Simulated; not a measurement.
TiI2: results and run times by method

The system is a crystal of composition TiI2. A run at the r²SCAN level (3 atoms, 12×12×6 k mesh) finished in 42 s, on 1 thread of an Arm Neoverse V2. Every run below took under five minutes.

Cell: 3 atoms, space group P-6m2, edges of 3.761, 3.761 and 8.584 Å, angles of 90°, 90° and 120°, 35.05 Å³ per atom. Single points with forces and stress, run with an electronic-structure code. Settings: a 12×12×6 k mesh; no spin polarisation. Hardware for each run: 1 thread of an Arm Neoverse V2.

Method  Basis        Gap (eV)  Pressure (GPa)  Wall time  Notes
PBE     PAW, 420 eV  0.60      0.0             99 s       also bands on a path, DOS, Bader charges, populations and fields on a grid
r²SCAN  PAW, 500 eV  0.65      0.0             42 s

No ratio is drawn from the two times, since the runs differ in settings.

The r²SCAN run was launched with:
    dft run input.yaml --threads 1 --pin off --max-ram 2560MiB --backend cpu --events-out ev --progress --plain --runs-dir out

Each time is the wall time of a single run on a shared host, where other jobs can slow it. The program was a development build of December 2026, and later builds may differ in speed. Gaps are read on the k mesh, which can miss the band edges. Results belong to these settings; their convergence is not shown here.
